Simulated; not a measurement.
# What PBE and CCSD(T) cost for Si2H6F

Si2H6F has 9 atoms, and is taken here with a charge of −1 and with spin multiplicity 1. A run at the CCSD(T)/def2-TZVPPD level (238 basis functions) took 21 s, on 4 threads of an Intel Xeon 6975P-C (Granite Rapids).

Neighbour distances: Si–Si 2.35 Å, Si–H 1.51 to 1.53 Å, F–H 0.99 Å. No bond of normal length joins HF and Si2H5, which come within 2.17 Å. Single points, run with an electronic-structure code. Settings: def2-TZVPPD (238 functions). Each one ran with 4 threads of an Intel Xeon 6975P-C (Granite Rapids).

| Method | Energy (hartree) | Correlation energy (hartree) | HOMO–LUMO gap (eV) | Wall time | Notes |
| --- | --- | --- | --- | --- | --- |
| PBE-D4 | −682.13710 | – | – | 1.0 s |  |
| r²SCAN-D4 | −682.43370 | – | – | 1.6 s |  |
| B3LYP-D4 | −682.59761 | – | – | 1.4 s |  |
| PBE0-D4 | −682.19308 | – | 5.02 | 1.5 s |  |
| ωB97M-V | −682.43904 | – | – | 4.1 s |  |
| CCSD(T) | −681.48470 | −0.62875 | – | 21 s | 11 frozen orbitals |

With matching settings and hardware, r²SCAN-D4 took about 1.6 times as long as PBE-D4, ωB97M-V about 4.1 times and CCSD(T) about 21 times.

The CCSD(T) run was launched with `dft run in.yaml --threads 4 --pin off --events-out ev --progress --plain --max-ram 9574MiB`.

Times are wall-clock times, each measured once on a shared host, where other jobs can slow it. The program was a development build of December 2026, and later builds may differ in speed. Unless noted, its times include a search for a lower state from other starts. The results hold for the settings shown, and need not be converged.
